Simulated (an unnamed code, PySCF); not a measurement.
# The cost of calculations on C2H9FN2Si2

C2H9FN2Si2 (SMILES CN1C[SiH](F)N[SiH2]1) has 16 atoms, and is taken here as neutral and with spin multiplicity 1.

Neighbour distances include: Si–F 1.62 Å, Si–N 1.71 to 1.74 Å, Si–C 1.90 Å, C–N 1.44 to 1.45 Å. Single points, run with the unnamed code. Each one ran with 4 threads of an Arm Neoverse V1.

| Method | Basis | Energy (hartree) | Wall time | Notes |
| --- | --- | --- | --- | --- |
| r²SCAN-D4 | def2-SVP (151 functions) | −869.48301 | 1.9 s | no search from other starts |
| HF | STO-3G (52 functions) | −856.88831 | 0.22 s |  |

No cost ratio is given, since the runs differ in settings.

Neighbour distances include: Si–F 1.62 Å, Si–N 1.71 to 1.74 Å, Si–C 1.90 Å, C–N 1.44 to 1.45 Å. NMR calculation with field gradients, computed with PySCF 2.14.0 (with in-house routines). Settings: pcSseg-1 (178 functions); density fitting; PBE0. Result: mean C shielding 146.7 ppm, mean H shielding 28.45 ppm, HOMO–LUMO gap 6.85 eV.

The r²SCAN-D4/def2-SVP run was launched with `dft run input.yaml --threads 4 --pin off --max-ram 7830MiB --events-out events.jsonl --progress --plain --runs-dir runs`.

Times are wall-clock times, each measured once on a shared host, where other jobs can slow it. The times of the unnamed code are those of a development build of December 2026. Unless noted, its times include a search for a lower state from other starts. The results hold for the settings shown, and need not be converged.
